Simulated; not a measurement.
# What PBE and CCSDT(Q) cost for AlBSi

AlBSi has 3 atoms, and is taken here as neutral and with spin multiplicity 5, which need not be its ground state. A run at the CCSDT(Q)/cc-pVTZ level (98 basis functions) needed 20 s, on one NVIDIA H100 GPU and 2 threads of an AMD EPYC 7R13 (Zen 3). Every run below took under a minute.

Neighbour distances: Al–Si 2.51 Å, B–Si 1.84 Å. Single points, computed with an electronic-structure code. Settings: cc-pVTZ (98 functions).

| Method | Energy (hartree) | Correlation energy (hartree) | Dipole (D) | Wall time | Hardware | Notes |
| --- | --- | --- | --- | --- | --- | --- |
| PBE | −556.22726 | – | – | 3.5 s | 1 × NVIDIA H100 + 2 threads, AMD EPYC 7R13 (Zen 3) | unrestricted |
| r²SCAN | −556.47838 | – | 0.18 | 4.3 s | 1 × NVIDIA H100 + 2 threads, AMD EPYC 7R13 (Zen 3) | unrestricted; also forces |
| HF | −555.35821 | – | – | 10 s | 1 thread, AMD EPYC 7R13 (Zen 3) | unrestricted |
| B3LYP | −556.58216 | – | – | 1.9 s | 1 × NVIDIA H100 + 2 threads, AMD EPYC 7R13 (Zen 3) | unrestricted |
| HSE06 | −556.26276 | – | – | 6.5 s | 1 × NVIDIA H100 + 2 threads, AMD EPYC 7R13 (Zen 3) | unrestricted |
| ωB97M-V | −556.49305 | – | 1.07 | 3.7 s | 1 × NVIDIA H100 + 2 threads, AMD EPYC 7R13 (Zen 3) | unrestricted; also forces |
| B2PLYP | −556.27548 | – | – | 2.8 s | 1 × NVIDIA H100 + 2 threads, AMD EPYC 7R13 (Zen 3) | 11 frozen orbitals; unrestricted |
| RPA@PBE | −555.73146 | −0.41020 | – | 12 s | 1 × NVIDIA H100 + 2 threads, AMD EPYC 7R13 (Zen 3) | 11 frozen orbitals; unrestricted |
| BCCD(T) | −555.58851 | −0.23516 | – | 6.5 s | 1 × NVIDIA H100 + 2 threads, AMD EPYC 7R13 (Zen 3) | 11 frozen orbitals; restricted open-shell |
| CCSDT(Q) | −555.59275 | −0.23940 | – | 20 s | 1 × NVIDIA H100 + 2 threads, AMD EPYC 7R13 (Zen 3) | 11 frozen orbitals; restricted open-shell |

No ratio to PBE is drawn for the higher levels, because of different settings or searches for a lower state. The T1 diagnostic reaches 0.060, so coupled cluster is less dependable here than usual.

The CCSDT(Q) run was launched with `dft run in.yaml --threads 2 --pin off --events-out ev --progress --plain --max-ram 16896MiB --backend cuda --devices 0, --max-vram 18GiB`.

Times are wall-clock times, each measured once on a host shared with other jobs, which makes it rough. Other jobs may have used the GPU too. The times of the program are those of a development build of December 2026. Unless noted, its times include a search for a lower state from other starts. Results belong to these settings; their convergence is not shown here.
